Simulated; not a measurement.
# What PBE and MP2 cost for Cd4O3

Cd4O3 has 7 atoms, and is taken here with a charge of +1 and with spin multiplicity 2. A run at the MP2/def2-TZVP level (253 basis functions) took 6.5 s, on 4 threads of an AMD EPYC 9R45 (Zen 5), building on an earlier run. Every run below took under ten seconds.

Neighbour distances: Cd–Cd 2.66 to 2.89 Å, Cd–O 2.22 to 2.23 Å, O–O 1.34 Å. Single points, run with an electronic-structure code. Settings: def2-TZVP (253 functions); unrestricted; no search from other starts; core potential; started from an earlier run. Each one ran with 4 threads of an AMD EPYC 9R45 (Zen 5).
- PBE-D4 (also forces): 2.3 s; energy −896.32314 hartree
- r²SCAN-D4: 4.7 s; energy −896.62333 hartree
- HSE06-D4: 6.0 s; energy −896.22586 hartree
- PBE0-D4: 8.0 s; energy −896.23764 hartree
- MP2 (3 frozen orbitals): 6.5 s; energy −894.47026 hartree, correlation energy −2.68448 hartree

No ratio to PBE-D4 is drawn for the higher levels, since the runs differ in settings.

The MP2 run was launched with `dft run in.yaml --threads 4 --pin off --events-out ev --progress --plain --max-ram 4787MiB`.

Each time is the wall time of a single run on a host shared with other jobs, which makes it rough. The program was a development build of December 2026, and later builds may differ in speed. Results belong to these settings; their convergence is not shown here.
